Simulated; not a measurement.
# The cost of calculations on InTe3

InTe3 has 4 atoms, and is taken here with a charge of −1 and with spin multiplicity 3, which need not be its ground state. A run at the PBE0-D4/def2-TZVPD level (233 basis functions) finished in 21 s, on 4 threads of an Arm Neoverse V1. Every run below took under a minute.

Neighbour distances: Te–Te 2.73 Å, In–Te 3.09 Å. Single points, computed with an electronic-structure code. Settings: def2-TZVPD (233 functions); unrestricted; no search from other starts; core potential. Each run used 4 threads of an Arm Neoverse V1.
- PBE-D4 (started from an earlier run): 7.5 s; energy −994.39878 hartree
- r²SCAN-D4 (started from an earlier run): 18 s; energy −994.78337 hartree
- PBE0-D4: 21 s; energy −994.43493 hartree

No ratio to PBE-D4 is drawn for r²SCAN-D4 or PBE0-D4, because of different settings or a start from an earlier run. The highest filled level lies above zero in at least one run, where the extra charge is then held only by the finite basis.

The PBE0-D4 run was launched with `dft run in.yaml --threads 4 --pin off --events-out ev --progress --plain --max-ram 4787MiB`.

Times are wall-clock times, each measured once on a host shared with other jobs, which makes it rough. The program was a development build of December 2026, and later builds may differ in speed. The results hold for the settings shown, and need not be converged.
